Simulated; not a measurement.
# C18H12 at 5 levels of theory: results, times and hardware

C18H12 has 30 atoms, and is taken here with a charge of +2 and with spin multiplicity 3, which need not be its ground state. A run at the B3LYP/def2-TZVP level (630 basis functions) finished in 4.2 min, on 4 threads of an Intel Xeon Platinum 8488C (Sapphire Rapids).

Neighbour distances: C–C 1.40 to 1.44 Å, C–H 1.09 Å. Single points, run with an electronic-structure code. Settings: def2-TZVP (630 functions); unrestricted. Each run used 4 threads of an Intel Xeon Platinum 8488C (Sapphire Rapids).
- LDA: 72 s; energy −686.38014 hartree
- PBE: 1.7 min; energy −691.85050 hartree
- r²SCAN: 2.5 min; energy −692.34819 hartree
- B3LYP: 4.2 min; energy −692.74417 hartree
- PBE0: 3.0 min; energy −691.90511 hartree

No ratio to PBE is drawn for r²SCAN, B3LYP or PBE0, because of searches for a lower state.

The B3LYP run was launched with `dft run input.yaml --threads 4 --pin off --max-ram 10240MiB --backend cpu --events-out ev --progress --plain --runs-dir out`.

Times are wall-clock times, each measured once on a host shared with other jobs, which makes it rough. The program was a development build of December 2026, and later builds may differ in speed. Unless noted, its times include a search for a lower state from other starts. The results hold for the settings shown, and need not be converged.
